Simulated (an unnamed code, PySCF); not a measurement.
# C5H10NO: results and run times by method

C5H10NO (SMILES C1[NH2+]C2CC1CO2) has 17 atoms, and is taken here with a charge of +1 and with spin multiplicity 1. A run at the CCSD(T)/def2-SVP level (148 basis functions) needed 38 s in the unnamed code, on 4 threads of an Arm Neoverse V1.

Neighbour distances include: C–O 1.37 to 1.45 Å, C–N 1.52 to 1.55 Å, C–C 1.52 to 1.53 Å, N–H 1.03 Å. Single points, computed with the unnamed code. Hardware for each run: 4 threads of an Arm Neoverse V1.

| Method | Basis | Energy (hartree) | Correlation energy (hartree) | Wall time | Notes |
| --- | --- | --- | --- | --- | --- |
| MP2 | def2-TZVPP (357 functions) | −325.63637 | −1.27077 | 10 s | 7 frozen orbitals |
| CCSD(T) | def2-SVP (148 functions) | −325.13159 | −1.13225 | 38 s | 7 frozen orbitals |

No cost ratio is given, since the runs differ in settings.

Another geometry was used too. Neighbour distances include: C–O 1.37 to 1.46 Å, C–N 1.54 to 1.58 Å, C–C 1.52 to 1.54 Å, N–H 1.03 Å. NMR calculation, run with PySCF 2.14.0 (with in-house routines). Settings: pcSseg-1 (169 functions); density fitting; PBE0. Result: mean C shielding 121.7 ppm, mean H shielding 27.50 ppm, HOMO–LUMO gap 8.66 eV.

Another geometry was used too. Neighbour distances include: C–O 1.36 to 1.44 Å, C–N 1.50 to 1.56 Å, C–C 1.52 to 1.53 Å, N–H 1.02 to 1.03 Å. Single point, run with the unnamed code. Settings: def2-SVP (148 functions); no search from other starts. r²SCAN-D4 took 2.4 s on 4 threads of an Arm Neoverse V1. Result: energy −325.84558 hartree.

The CCSD(T)/def2-SVP run was launched with `dft run input.yaml --threads 4 --pin off --max-ram 7830MiB --events-out events.jsonl --progress --plain --runs-dir runs`.

Times are wall-clock times, each measured once on a shared host, where other jobs can slow it. The unnamed code was a development build of December 2026, and later builds may differ in speed. Unless noted, its times include a search for a lower state from other starts. Results belong to these settings; their convergence is not shown here.
